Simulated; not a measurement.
# ZrSnTe at 2 levels of theory: results, times and hardware

The system is a crystal of composition ZrSnTe. A relaxation of cell and atoms at the r²SCAN level (6 atoms, 8×8×4 k mesh) finished in 2.7 min, on 1 thread of an Arm Neoverse V2. Every run below took under five minutes.

Starting cell: 6 atoms, space group P4/nmm, edges of 4.097, 4.097 and 8.786 Å, angles of 90°, 24.58 Å³ per atom. Relaxations of cell and atoms, run with an electronic-structure code. Settings: no spin polarisation.
- PBE (plane waves to 420 eV with PAW; 10×10×4 mesh; also fields on a grid): 2.5 min on 1 thread of an Arm Neoverse V1; relaxed volume 24.70 Å³/atom, no gap
- r²SCAN (plane waves to 500 eV with PAW; 8×8×4 mesh): 2.7 min on 1 thread of an Arm Neoverse V2; relaxed volume 24.55 Å³/atom, no gap

No ratio is drawn from the two times, since the runs differ in hardware and settings.

The r²SCAN run was launched with `dft run input.yaml --threads 1 --pin off --max-ram 2560MiB --backend cpu --events-out ev --progress --plain --runs-dir out`.

Each time is the wall time of a single run on a host shared with other jobs, which makes it rough. The times of the program are those of a development build of December 2026. Results belong to these settings; their convergence is not shown here.
